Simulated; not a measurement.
# C4H6N2SSe: results and run times by method

C4H6N2SSe (SMILES C#N.CC[S+]([Se-])C#N) has 14 atoms, and is taken here as neutral and with spin multiplicity 1. A run at the r²SCAN-D4/def2-SVP level (164 basis functions) took 2.6 s, on 4 threads of an Arm Neoverse V2.

Neighbour distances include: Se–S 2.13 Å, C–S 1.73 to 1.87 Å, C–N 1.14 Å, C–C 1.51 Å. No bond of normal length joins C3H5NSSe and CHN, which come within 2.27 Å. Single points, computed with an electronic-structure code. Each run used 4 threads of an Arm Neoverse V2.

| Method | Basis | Energy (hartree) | Wall time | Notes |
| --- | --- | --- | --- | --- |
| r²SCAN-D4 | def2-SVP (164 functions) | −3064.38104 | 2.6 s | no search from other starts |
| HF | STO-3G (63 functions) | −3027.19109 | 0.32 s |  |

No cost ratio is given, since the runs differ in settings.

The r²SCAN-D4/def2-SVP run was launched with `dft run input.yaml --threads 4 --pin off --max-ram 7830MiB --events-out events.jsonl --progress --plain --runs-dir runs`.

Times are wall-clock times, each measured once on a host shared with other jobs, which makes it rough. The program was a development build of December 2026, and later builds may differ in speed. Unless noted, its times include a search for a lower state from other starts. The results hold for the settings shown, and need not be converged.
